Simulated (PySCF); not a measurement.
The cost of calculations on ErCl4

ErCl4 has 5 atoms, and is taken here with a charge of −1 and with spin multiplicity 1. A run at the PBE0 level (105 basis functions) took 6.0 s in PySCF, on 2 threads of an Intel Xeon at 2.8 GHz (Skylake/Cascade Lake), building on an earlier run. Every run below took under ten seconds.

Neighbour distances: Er–Cl 2.51 Å. Single points with forces, run with PySCF 2.14.0. Settings: Er lcecp-1-SVP with ECP57, Cl def2-SVP (105 functions); density fitting; 11 f electrons in the core, outside the multiplicity; started from an earlier run. Each run used 2 threads of an Intel Xeon at 2.8 GHz (Skylake/Cascade Lake).

Method     Energy (hartree)  HOMO–LUMO gap (eV)  Wall time
BP86       −1879.16105       6.18                6.5 s
M06-L      −1878.96661       6.83                8.5 s
CAM-B3LYP  −1878.95789       9.91                8.5 s
PBE0       −1878.32454       8.02                6.0 s

No ratio to BP86 is drawn for M06-L, CAM-B3LYP or PBE0, because of a start from an earlier run.

The PBE0 run was launched with:
    OMP_NUM_THREADS=2 python run.py

Times are wall-clock times, each measured once on a host shared with other jobs, which makes it rough. Results belong to these settings; their convergence is not shown here.
